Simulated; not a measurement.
# What PBEsol and HSE06 cost for Cd31GaTe31

The system is a supercell of composition Cd31GaTe31 with a charge of −1 per cell. A run at the HSE06 level (63 atoms, 1×1×1 shifted k mesh) finished in 2.1 min, on one NVIDIA H100 GPU and 4 threads of an AMD EPYC 7R13 (Zen 3). Every run below took under five minutes.

Cell: 63 atoms, edges of 12.979 Å, angles of 90°, 34.70 Å³ per atom. Single point with forces, populations and analysis of states, computed with an electronic-structure code. Settings: plane waves to 420 eV with PAW; a 1×1×1 shifted k mesh; no spin polarisation; symmetry off. HSE06 took 2.1 min on one NVIDIA H100 GPU and 4 threads of an AMD EPYC 7R13 (Zen 3). Result: gap 1.87 eV, largest force 0.077 eV/Å.

Starting cell: 63 atoms, edges of 12.979 Å, angles of 90°, 34.70 Å³ per atom. Its atoms' positions may differ from those above. Relaxation of the atoms, run with an electronic-structure code. Further output: populations. Settings: plane waves to 420 eV with PAW; a 1×1×1 shifted k mesh; no spin polarisation; symmetry off. PBEsol took 33 s on one NVIDIA H100 GPU and 4 threads of an AMD EPYC 7R13 (Zen 3). Result: gap 0.59 eV.

The HSE06 run was launched with `dft run in.yaml --threads 4 --pin off --max-ram 38950MiB --runs-dir r --events-out ev --progress --plain --backend cuda --devices 0, --max-vram 37GiB`.

Times are wall-clock times, each measured once on a shared host, where other jobs can slow it. Other jobs may have used the GPU too. The times of the program are those of a development build of December 2026. Gaps lie between the cell's highest filled and lowest empty level on the k mesh. The results hold for the settings shown, and need not be converged.
